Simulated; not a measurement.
# C2H5NSi: results and run times by method

C2H5NSi has 9 atoms, and is taken here as neutral and with spin multiplicity 1. A run at the CCSD(T)/def2-TZVPP level (205 basis functions) finished in 87 s, on 2 threads of an Arm Neoverse V1. Every run below took under five minutes.

Neighbour distances include: Si–C 1.67 Å, C–N 1.47 Å, C–C 1.45 Å, Si–H 1.50 Å. Single points, run with an electronic-structure code. Settings: def2-TZVPP (205 functions). Hardware for each run: 2 threads of an Arm Neoverse V1.

| Method | Energy (hartree) | Correlation energy (hartree) | HOMO–LUMO gap (eV) | Wall time | Notes |
| --- | --- | --- | --- | --- | --- |
| PBE-D4 | −423.07370 | – | – | 2.5 s |  |
| r²SCAN-D4 | −423.27687 | – | – | 4.9 s |  |
| B3LYP-D4 | −423.41653 | – | – | 3.2 s |  |
| PBE0-D4 | −423.09921 | – | 3.72 | 3.5 s |  |
| ωB97M-V | −423.29361 | – | – | 11 s |  |
| CCSD(T) | −422.65313 | −0.72622 | – | 87 s | 8 frozen orbitals |

At the same numerical settings on the same kind of machine, r²SCAN-D4 took about 2.0 times as long as PBE-D4, ωB97M-V about 4.3 times and CCSD(T) about 35 times.

The CCSD(T) run was launched with `dft run in.yaml --threads 2 --pin off --events-out ev --progress --plain --max-ram 4352MiB`.

Times are wall-clock times, each measured once on a shared host, where other jobs can slow it. The program was a development build of December 2026, and later builds may differ in speed. Unless noted, its times include a search for a lower state from other starts. The results hold for the settings shown, and need not be converged.
